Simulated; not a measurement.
# Timings for CH6GeO2: PBE, CCSD(T) and more

CH6GeO2 has 10 atoms, and is taken here as neutral and with spin multiplicity 1. A run at the CCSD(T)/def2-TZVPP level (225 basis functions) needed 2.7 min, on 4 threads of an Arm Neoverse V1. Every run below took under five minutes.

Neighbour distances include: Ge–O 1.85 Å, Ge–C 1.90 Å, C–O 1.42 Å, Ge–H 1.52 Å. No bond of normal length joins CH4GeO and H2O, which come within 2.75 Å. The geometry need not be a minimum. Single points, computed with an electronic-structure code. Hardware for each run: 4 threads of an Arm Neoverse V1.

| Method | Basis | Energy (hartree) | Correlation energy (hartree) | HOMO–LUMO gap (eV) | Wall time | Notes |
| --- | --- | --- | --- | --- | --- | --- |
| LDA | def2-TZVPP (225 functions) | −2264.57137 | – | – | 1.1 s |  |
| PBE-D4 | def2-TZVPP (225 functions) | −2268.67875 | – | – | 1.8 s |  |
| B97M-V | def2-TZVPP (225 functions) | −2268.76949 | – | – | 9.5 s |  |
| r²SCAN-D4 | def2-TZVPP (225 functions) | −2269.09624 | – | – | 4.1 s |  |
| HF | STO-3G (39 functions) | −2240.24891 | – | – | 0.15 s |  |
| B3LYP-D4 | def2-TZVPP (225 functions) | −2269.26333 | – | – | 2.4 s |  |
| PBE0-D4 | def2-TZVPP (225 functions) | −2268.73338 | – | 6.46 | 2.8 s |  |
| ωB97M-V | def2-TZVPP (225 functions) | −2269.01019 | – | – | 8.0 s |  |
| PBE-QIDH | def2-TZVPP (225 functions) | −2268.37606 | – | – | 5.5 s | 12 frozen orbitals |
| MP2 | def2-QZVPP (440 functions) | −2267.77641 | −1.24835 | – | 20 s | 12 frozen orbitals |
| RPA@PBE | def2-TZVPP (225 functions) | −2267.87413 | −1.46274 | – | 5.5 s | 12 frozen orbitals |
| CCSD(T) | def2-TZVPP (225 functions) | −2267.46472 | −0.98827 | – | 2.7 min | 12 frozen orbitals |

With matching settings and hardware, PBE-QIDH/def2-TZVPP took about 3.1 times as long as PBE-D4/def2-TZVPP, RPA@PBE/def2-TZVPP about 3.1 times and CCSD(T)/def2-TZVPP about 93 times. No ratio to PBE-D4/def2-TZVPP is drawn for MP2/def2-QZVPP, since the runs differ in settings.

The CCSD(T)/def2-TZVPP run was launched with `dft run in.yaml --threads 4 --pin off --events-out ev --progress --plain --max-ram 9574MiB`.

Each time is the wall time of a single run on a shared host, where other jobs can slow it. The times of the program are those of a development build of December 2026. Unless noted, its times include a search for a lower state from other starts. The results hold for the settings shown, and need not be converged.
